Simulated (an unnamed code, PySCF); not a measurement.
# C3H7As at 2 levels of theory: results, times and hardware

C3H7As (SMILES [AsH2]C1CC1) has 11 atoms, and is taken here as neutral and with spin multiplicity 1. A TDDFT calculation at the B3LYP/def2-SVPD level (154 basis functions) finished in 34 s in PySCF, on 1 thread of an Arm Neoverse N1.

Neighbour distances: C–As 1.96 Å, C–C 1.49 to 1.50 Å, As–H 1.50 to 1.51 Å, C–H 1.08 to 1.09 Å. TDDFT calculation with polarisability and fields on a grid, computed with PySCF 2.14.0 (with in-house routines). Settings: def2-SVPD (154 functions); density fitting. B3LYP (8 singlets and 3 triplets) took 34 s on 1 thread of an Arm Neoverse N1. Result: lowest singlet excitation 6.16 eV, HOMO–LUMO gap 7.02 eV.

Neighbour distances at the start: C–As 1.91 Å, C–C 1.51 to 1.54 Å, As–H 1.59 to 1.60 Å, C–H 1.04 to 1.17 Å. Geometry optimisation, run with the unnamed code. Settings: def2-mTZVP (114 functions), HF. Result: energy −2351.85034 hartree, dipole 1.11 D.

Each time is the wall time of a single run on a shared host, where other jobs can slow it. Results belong to these settings; their convergence is not shown here.
